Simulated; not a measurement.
# C3H6AlBr: results and run times by method

C3H6AlBr (SMILES [Br][AlH][CH]1CC1) has 11 atoms, and is taken here as neutral and with spin multiplicity 1. A run at the RPA@PBE/def2-QZVPP level (510 basis functions) finished in 33 s, on 4 threads of an Arm Neoverse V2. Every run below took under a minute.

Neighbour distances include: Al–Br 2.28 Å, Al–C 1.93 Å, C–C 1.49 to 1.53 Å, Al–H 1.58 Å. Single points, run with an electronic-structure code. Hardware for each run: 2 threads of an Intel Xeon at 2.7 GHz.

| Method | Basis | Energy (hartree) | Correlation energy (hartree) | Wall time | Notes |
| --- | --- | --- | --- | --- | --- |
| MP2 | def2-TZVPP (267 functions) | −2932.37573 | −0.85541 | 14 s | 17 frozen orbitals |
| CCSD(T) | def2-SVP (122 functions) | −2931.76630 | −0.77072 | 18 s | 17 frozen orbitals |

No ratio is drawn from the two times, since the runs differ in settings.

Another geometry was used too. Neighbour distances include: Al–Br 2.25 Å, Al–C 1.97 Å, C–C 1.48 to 1.52 Å, Al–H 1.53 Å. Single point, run with an electronic-structure code. Settings: def2-QZVPP (510 functions). RPA@PBE (17 frozen orbitals) took 33 s on 4 threads of an Arm Neoverse V2. Result: energy −2933.34933 hartree, correlation energy −1.83256 hartree.

Neighbour distances include: Al–Br 2.25 Å, Al–C 1.97 Å, C–C 1.48 to 1.52 Å, Al–H 1.53 Å. Single point, run with an electronic-structure code. Settings: def2-SVP (122 functions); no search from other starts. r²SCAN-D4 took 2.4 s on 2 threads of an Intel Xeon at 2.7 GHz. Result: energy −2933.96576 hartree.

The RPA@PBE/def2-QZVPP run was launched with `dft run input.yaml --threads 4 --pin off --max-ram 10800MiB --backend cpu --events-out ev --progress --plain --runs-dir out`.

Times are wall-clock times, each measured once on a shared host, where other jobs can slow it. The program was a development build of December 2026, and later builds may differ in speed. Unless noted, its times include a search for a lower state from other starts. The results hold for the settings shown, and need not be converged.
